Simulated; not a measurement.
# Timings for PtSi: PBE, PBE0 and more

PtSi (SMILES [Si]#[Pt]) has 2 atoms, and is taken here as neutral and with spin multiplicity 1. A run at the PBE0-D4/def2-SVP level (50 basis functions) needed 0.72 s, on 2 threads of an Arm Neoverse V1. Every run below took under ten seconds.

Neighbour distances: Pt–Si 2.06 Å. Single points, computed with an electronic-structure code. Settings: core potential. Each run used 2 threads of an Arm Neoverse V1.

| Method | Basis | Energy (hartree) | Wall time | Notes |
| --- | --- | --- | --- | --- |
| LDA | def2-TZVPP | −407.52034 | 0.56 s |  |
| PBE-D4 | def2-TZVPP | −408.74002 | 0.83 s |  |
| r²SCAN-D4 | def2-TZVPP | −408.85225 | 1.9 s |  |
| B3LYP-D4 | def2-TZVPP | −408.89376 | 1.2 s |  |
| PBE0-D4 | def2-SVP (50 functions) | −408.58323 | 0.72 s |  |
| ωB97M-V | def2-TZVPP | −408.70574 | 4.1 s |  |
| B2PLYP | def2-TZVPP | −408.57986 | 2.3 s | 5 frozen orbitals |

With matching settings and hardware, ωB97M-V/def2-TZVPP took about 2.1 times as long as r²SCAN-D4/def2-TZVPP, and B2PLYP/def2-TZVPP about 1.2 times. No ratio to r²SCAN-D4/def2-TZVPP is drawn for PBE0-D4/def2-SVP, since the runs differ in settings.

The PBE0-D4/def2-SVP run was launched with `dft run input.yaml --threads 2 --pin off --max-ram 5120MiB --backend cpu --events-out ev --progress --plain --runs-dir out`.

Times are wall-clock times, each measured once on a host shared with other jobs, which makes it rough. The program was a development build of December 2026, and later builds may differ in speed. Unless noted, its times include a search for a lower state from other starts. Results belong to these settings; their convergence is not shown here.
